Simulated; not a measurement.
# The cost of calculations on C4H4BrNS

C4H4BrNS (SMILES Sn1ccc(Br)c1) has 11 atoms, and is taken here as neutral and with spin multiplicity 1. A run at the CCSD(T)/def2-SVP level (140 basis functions) needed 54 s, on 2 threads of an Arm Neoverse V2.

Neighbour distances include: C–Br 1.88 Å, N–S 1.71 Å, C–N 1.38 Å, C–C 1.38 to 1.42 Å. Single points, run with an electronic-structure code. Hardware for each run: 2 threads of an Arm Neoverse V2.
- MP2 (def2-TZVPP, 301 functions; 19 frozen orbitals): 21 s; energy −3179.52680 hartree, correlation energy −1.28862 hartree
- CCSD(T) (def2-SVP, 140 functions; 19 frozen orbitals): 54 s; energy −3178.67837 hartree, correlation energy −1.12606 hartree

No cost ratio is given, since the runs differ in settings.

Another geometry was used too. Neighbour distances include: C–Br 1.88 Å, N–S 1.70 Å, C–N 1.37 Å, C–C 1.36 to 1.41 Å. Single point, run with an electronic-structure code. Settings: def2-SVP (140 functions); no search from other starts. r²SCAN-D4 took 3.6 s on 2 threads of an Arm Neoverse V2. Result: energy −3181.15266 hartree, HOMO–LUMO gap 4.34 eV.

The CCSD(T)/def2-SVP run was launched with `dft run input.yaml --threads 2 --pin off --max-ram 5220MiB --events-out events.jsonl --progress --plain --runs-dir runs`.

Each time is the wall time of a single run on a host shared with other jobs, which makes it rough. The program was a development build of December 2026, and later builds may differ in speed. Unless noted, its times include a search for a lower state from other starts. Results belong to these settings; their convergence is not shown here.
